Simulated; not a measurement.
# What PBE and r²SCAN cost for MoBr2

The system is a crystal of composition MoBr2. A run at the r²SCAN level (3 atoms, 12×12×12 k mesh) took 88 s, on 1 thread of an Intel Xeon at 2.7 GHz. Every run below took under five minutes.

Cell: 3 atoms, space group R-3m, edges of 7.539 Å, angles of 28.6°, 28.98 Å³ per atom. Single points with forces, stress and populations, computed with an electronic-structure code. Settings: a 12×12×12 k mesh; spin-polarised. Each run used 1 thread of an Intel Xeon at 2.7 GHz.
- PBE (plane waves to 420 eV with PAW; also bands on a path, DOS, Bader charges and fields on a grid): 1.8 min; no gap, pressure 0.0 GPa, largest force 0.001 eV/Å, net moment 2.00 μB
- r²SCAN (plane waves to 500 eV with PAW): 88 s; no gap, pressure −0.2 GPa, largest force 0.013 eV/Å, net moment 2.00 μB

No ratio is drawn from the two times, since the runs differ in settings.

The r²SCAN run was launched with `dft run input.yaml --threads 1 --pin off --max-ram 2560MiB --backend cpu --events-out ev --progress --plain --runs-dir out`.

Times are wall-clock times, each measured once on a host shared with other jobs, which makes it rough. The times of the program are those of a development build of December 2026. With spin, its times can include a search for a lower state. Some runs may not have reached the lowest state. Results belong to these settings; their convergence is not shown here.
